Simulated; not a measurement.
# Timings for C2H6BrSi2: HF and r²SCAN

C2H6BrSi2 (SMILES C=C[SiH+][SiH2]Br) has 11 atoms, and is taken here with a charge of +1 and with spin multiplicity 1. A run at the r²SCAN-D4/def2-SVP level (126 basis functions) needed 2.7 s, on 2 threads of an AMD EPYC 7R43 (Zen 3).

Neighbour distances include: Si–Br 2.22 Å, Si–Si 2.38 Å, Si–C 1.87 Å, C–C 1.34 Å. Single points, run with an electronic-structure code. Each run used 2 threads of an AMD EPYC 7R43 (Zen 3).

| Method | Basis | Energy (hartree) | Wall time | Notes |
| --- | --- | --- | --- | --- |
| r²SCAN-D4 | def2-SVP (126 functions) | −3232.00991 | 2.7 s | no search from other starts |
| HF | STO-3G (52 functions) | −3193.99764 | 0.51 s |  |

No cost ratio is given, since the runs differ in settings.

The r²SCAN-D4/def2-SVP run was launched with `dft run input.yaml --threads 2 --pin off --max-ram 4350MiB --events-out events.jsonl --progress --plain --runs-dir runs`.

Times are wall-clock times, each measured once on a shared host, where other jobs can slow it. The program was a development build of December 2026, and later builds may differ in speed. Unless noted, its times include a search for a lower state from other starts. Results belong to these settings; their convergence is not shown here.
